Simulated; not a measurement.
# KF: results and run times by method

KF (SMILES [F-].[K+]) has 2 atoms, and is taken here as neutral and with spin multiplicity 1. A run at the CCSD(T)/def2-TZVPPD level (76 basis functions) finished in 0.80 s, on 2 threads of an Arm Neoverse V2.

No bond of normal length joins K and F, which come within 3.28 Å. Single points, run with an electronic-structure code. Settings: def2-TZVPPD (76 functions). Hardware for each run: 2 threads of an Arm Neoverse V2.

| Method | Energy (hartree) | Correlation energy (hartree) | HOMO–LUMO gap (eV) | Wall time | Notes |
| --- | --- | --- | --- | --- | --- |
| PBE-D4 | −699.50369 | – | – | 1.5 s |  |
| r²SCAN-D4 | −699.73277 | – | – | 1.1 s |  |
| B3LYP-D4 | −699.83025 | – | – | 0.81 s |  |
| PBE0-D4 | −699.54282 | – | 2.90 | 0.65 s |  |
| ωB97M-V | −699.76135 | – | – | 2.8 s |  |
| CCSD(T) | −699.08317 | −0.45648 | – | 0.80 s | 6 frozen orbitals |

On like hardware and at like settings, r²SCAN-D4 took about 0.77 times as long as PBE-D4, and ωB97M-V about 1.8 times. A ratio under one can come from fewer iterations or a quieter host. No ratio to PBE-D4 is drawn for B3LYP-D4, PBE0-D4 or CCSD(T), because of a very short run.

The CCSD(T) run was launched with `dft run in.yaml --threads 2 --pin off --events-out ev --progress --plain --max-ram 5222MiB`.

Each time is the wall time of a single run on a shared host, where other jobs can slow it. The program was a development build of December 2026, and later builds may differ in speed. Unless noted, its times include a search for a lower state from other starts. Results belong to these settings; their convergence is not shown here.
